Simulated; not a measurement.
# C5H13P: results and run times by method

C5H13P has 19 atoms, and is taken here with a charge of +1 and with spin multiplicity 2. A run at the PBE0-D4/def2-SVPD level (228 basis functions) finished in 8.0 s, on 4 threads of an Arm Neoverse V2. Every run below took under ten seconds.

Neighbour distances: C–P 1.84 to 1.86 Å, C–C 1.52 Å, C–H 1.09 to 1.10 Å. Single points, run with an electronic-structure code. Settings: unrestricted. Hardware for each run: 4 threads of an Arm Neoverse V2.
- LC-ωPBE (cc-pVDZ, 153 functions; density fitting; also forces): 4.6 s; energy −539.19526 hartree
- PBE0-D4 (def2-SVPD, 228 functions): 8.0 s; energy −538.81968 hartree

No ratio is drawn from the two times, since the runs differ in settings.

The PBE0-D4/def2-SVPD run was launched with `dft run in.yaml --threads 4 --pin off --events-out ev --progress --plain --max-ram 11315MiB`.

Times are wall-clock times, each measured once on a host shared with other jobs, which makes it rough. The times of the program are those of a development build of December 2026. Unless noted, its times include a search for a lower state from other starts. Results belong to these settings; their convergence is not shown here.
